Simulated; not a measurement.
# Timings for AlSiH4: PBE, CCSD(T) and more

AlSiH4 has 6 atoms, and is taken here as neutral and with spin multiplicity 2. A run at the CCSD(T)/def2-TZVPP level (140 basis functions) finished in 21 s, on 2 threads of an Arm Neoverse V2.

Neighbour distances: Si–H 1.48 to 1.52 Å. No bond of normal length joins Al and SiH4, which come within 2.19 Å. Single points, run with an electronic-structure code. Settings: def2-TZVPP (140 functions); unrestricted. Each run used 2 threads of an Arm Neoverse V2.
- PBE-D4: 3.2 s; energy −533.96092 hartree
- r²SCAN-D4: 9.0 s; energy −534.19094 hartree
- B3LYP-D4: 8.0 s; energy −534.31169 hartree
- PBE0-D4: 6.5 s; energy −534.01406 hartree
- ωB97M-V: 21 s; energy −534.19612 hartree
- CCSD(T) (10 frozen orbitals): 21 s; energy −533.36148 hartree, correlation energy −0.23987 hartree

No ratio to PBE-D4 is drawn for the higher levels, because of different settings or searches for a lower state.

The CCSD(T) run was launched with `dft run in.yaml --threads 2 --pin off --events-out ev --progress --plain --max-ram 4352MiB`.

Times are wall-clock times, each measured once on a host shared with other jobs, which makes it rough. The program was a development build of December 2026, and later builds may differ in speed. Unless noted, its times include a search for a lower state from other starts. The results hold for the settings shown, and need not be converged.
